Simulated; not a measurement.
# Ca3Y at 2 levels of theory: results, times and hardware

The system is a crystal of composition Ca3Y. A relaxation of cell and atoms at the r²SCAN level (8 atoms, 6×6×6 k mesh) took 2.6 min, on 1 thread of an Arm Neoverse V2. Every run below took under five minutes.

Starting cell: 8 atoms, space group Pm-3n, edges of 6.782 Å, angles of 90°, 38.99 Å³ per atom. Relaxations of cell and atoms, computed with an electronic-structure code. Settings: a 6×6×6 k mesh; no spin polarisation.
- PBE (plane waves to 420 eV with PAW): 40 s on 1 thread of an Intel Xeon 6975P-C (Granite Rapids); relaxed volume 39.73 Å³/atom, no gap
- r²SCAN (plane waves to 500 eV with PAW): 2.6 min on 1 thread of an Arm Neoverse V2; relaxed volume 40.38 Å³/atom, no gap

No cost ratio is given, since the runs differ in hardware and settings.

The r²SCAN run was launched with `dft run input.yaml --threads 1 --pin off --max-ram 3072MiB --backend cpu --events-out ev --progress --plain --runs-dir out`.

Times are wall-clock times, each measured once on a host shared with other jobs, which makes it rough. The times of the program are those of a development build of December 2026. The results hold for the settings shown, and need not be converged.
